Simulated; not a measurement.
# RbAl16 at 3 levels of theory: results, times and hardware

The system is a slab of composition RbAl16. A run at the r²SCAN level (17 atoms, 6×6×1 k mesh) took 14 s, on one NVIDIA H100 GPU and 2 threads of an AMD EPYC 7R13 (Zen 3). Every run below took under a minute.

Cell: 17 atoms, edges of 5.728, 5.728 and 23.515 Å, angles of 90°, 90° and 60°. Single points with forces, computed with an electronic-structure code. Settings: a 6×6×1 k mesh; no spin polarisation. Hardware for each run: one NVIDIA H100 GPU and 2 threads of an AMD EPYC 7R13 (Zen 3).

| Method | Basis | Gap (eV) | Largest force (eV/Å) | Wall time |
| --- | --- | --- | --- | --- |
| PBE | PAW, 420 eV | none | 0.242 | 10 s |
| revPBE-D3(BJ) | PAW, 420 eV | none | 0.174 | 15 s |
| r²SCAN | PAW, 500 eV | none | 0.255 | 14 s |

No ratio to PBE is drawn for r²SCAN, since the runs differ in settings.

Each time is the wall time of a single run on a host shared with other jobs, which makes it rough. Other jobs may have used the GPU too. The times of the program are those of a development build of December 2026. The results hold for the settings shown, and need not be converged.
